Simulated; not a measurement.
# The cost of calculations on CuSe5

CuSe5 has 6 atoms, and is taken here as neutral and with spin multiplicity 4, which need not be its ground state. A run at the MP2/def2-SVP level (191 basis functions) needed 27 s, on 4 threads of an Arm Neoverse V2, building on an earlier run. Every run below took under a minute.

Neighbour distances: Se–Se 2.30 to 2.63 Å, Cu–Se 2.37 to 2.43 Å. Single points, run with an electronic-structure code. Settings: unrestricted; no search from other starts. Each run used 4 threads of an Arm Neoverse V2.

| Method | Basis | Energy (hartree) | Correlation energy (hartree) | Wall time | Notes |
| --- | --- | --- | --- | --- | --- |
| PBE-D4 | def2-SVP (191 functions) | −13644.69695 | – | 6.0 s | started from an earlier run |
| revPBE-D4 | def2-SVP (191 functions) | −13645.65199 | – | 6.5 s | started from an earlier run |
| r²SCAN-D4 | def2-SVP (191 functions) | −13646.68412 | – | 17 s | started from an earlier run |
| HF | STO-3G (108 functions) | −13488.48018 | – | 23 s |  |
| PBE0-D4 | def2-SVP (191 functions) | −13645.04681 | – | 16 s | started from an earlier run |
| B2PLYP | def2-SVP (191 functions) | −13644.39618 | – | 28 s | 54 frozen orbitals; started from an earlier run |
| MP2 | def2-SVP (191 functions) | −13637.89906 | −1.37676 | 27 s | 54 frozen orbitals; started from an earlier run |

No ratio to PBE-D4/def2-SVP is drawn for the higher levels, because of a start from an earlier run. ⟨S²⟩ of the unrestricted determinant reaches 3.94, against 3.75 for a pure spin state.

The MP2/def2-SVP run was launched with `dft run in.yaml --threads 4 --pin off --events-out ev --progress --plain --max-ram 4787MiB`.

Times are wall-clock times, each measured once on a shared host, where other jobs can slow it. The times of the program are those of a development build of December 2026. Results belong to these settings; their convergence is not shown here.
